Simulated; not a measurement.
# What r²SCAN and MP2 cost for C2NaS2

C2NaS2 has 5 atoms, and is taken here as neutral and with spin multiplicity 2. A run at the MP2/def2-TZVPP level (178 basis functions) finished in 48 s, on 1 thread of an Intel Xeon at 2.5 GHz (Skylake/Cascade Lake). Every run below took under a minute.

Neighbour distances: Na–S 2.74 Å, C–S 1.67 to 1.84 Å, Na–C 2.36 to 2.52 Å, C–C 1.37 Å. Single points, run with an electronic-structure code. Settings: unrestricted. Each one ran with 1 thread of an Intel Xeon at 2.5 GHz (Skylake/Cascade Lake).

| Method | Basis | Energy (hartree) | Correlation energy (hartree) | Dipole (D) | Wall time | Notes |
| --- | --- | --- | --- | --- | --- | --- |
| PBE0 | def2-TZVPD (201 functions) | −1034.40932 | – | 6.54 | 46 s | also forces |
| MP2 | def2-TZVPP (178 functions) | −1033.43750 | −0.80870 | – | 48 s | 13 frozen orbitals |
| CCSD(T) | def2-SVP (79 functions) | −1032.76083 | −0.55832 | – | 40 s | 13 frozen orbitals |

No ratio to PBE0/def2-TZVPD is drawn for MP2/def2-TZVPP or CCSD(T)/def2-SVP, since the runs differ in settings.

Another geometry was used too. Neighbour distances: Na–S 2.77 Å, C–S 1.64 to 1.81 Å, Na–C 2.28 to 2.43 Å, C–C 1.34 Å. Single point, run with an electronic-structure code. Settings: def2-SVP (79 functions); unrestricted; no search from other starts. r²SCAN-D4 took 14 s on 1 thread of an Intel Xeon at 2.5 GHz (Skylake/Cascade Lake). Result: energy −1034.33881 hartree.

A busy host probably lengthened the run of r²SCAN-D4.

The MP2/def2-TZVPP run was launched with `dft run input.yaml --threads 1 --pin off --max-ram 2610MiB --events-out events.jsonl --progress --plain --runs-dir runs`.

Times are wall-clock times, each measured once on a host shared with other jobs, which makes it rough. The program was a development build of December 2026, and later builds may differ in speed. Unless noted, its times include a search for a lower state from other starts. Results belong to these settings; their convergence is not shown here.
